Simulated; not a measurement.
# What PBE and HSE06 cost for Ga16N17

The system is a supercell of composition Ga16N17 with a charge of +1 per cell. A run at the HSE06 level (33 atoms, 1×1×1 shifted k mesh) finished in 63 s, on one NVIDIA H100 GPU and 2 threads of an AMD EPYC 7R13 (Zen 3), building on an earlier run. Every run below took under five minutes.

Cell: 33 atoms, edges of 6.437, 6.437 and 10.486 Å, angles of 90°, 90° and 120°, 11.40 Å³ per atom. Single points with forces, run with an electronic-structure code. Settings: a 1×1×1 shifted k mesh; spin-polarised; total moment held. Hardware for each run: one NVIDIA H100 GPU and 2 threads of an AMD EPYC 7R13 (Zen 3).
- PBE (plane waves to 550 eV with PAW): 27 s; gap 0.96 eV, largest force 0.013 eV/Å, net moment 2.00 μB
- r²SCAN (plane waves to 500 eV with PAW): 35 s; gap 1.66 eV, largest force 0.167 eV/Å, net moment 2.00 μB
- HSE06 (plane waves to 420 eV with PAW; started from an earlier run; also populations, field gradients and analysis of states): 63 s; gap 2.84 eV, largest force 0.821 eV/Å, net moment 2.00 μB

No ratio to PBE is drawn for r²SCAN or HSE06, since the runs differ in settings. At one k point in this cell, the results of HSE06 may be off.

Each time is the wall time of a single run on a host shared with other jobs, which makes it rough. Other jobs may have used the GPU too. The times of the program are those of a development build of December 2026. With spin, its times can include a search for a lower state. Gaps lie between the cell's highest filled and lowest empty level on the k mesh. The 1×1×1 mesh is coarse, and a denser one would cost more. Results belong to these settings; their convergence is not shown here.
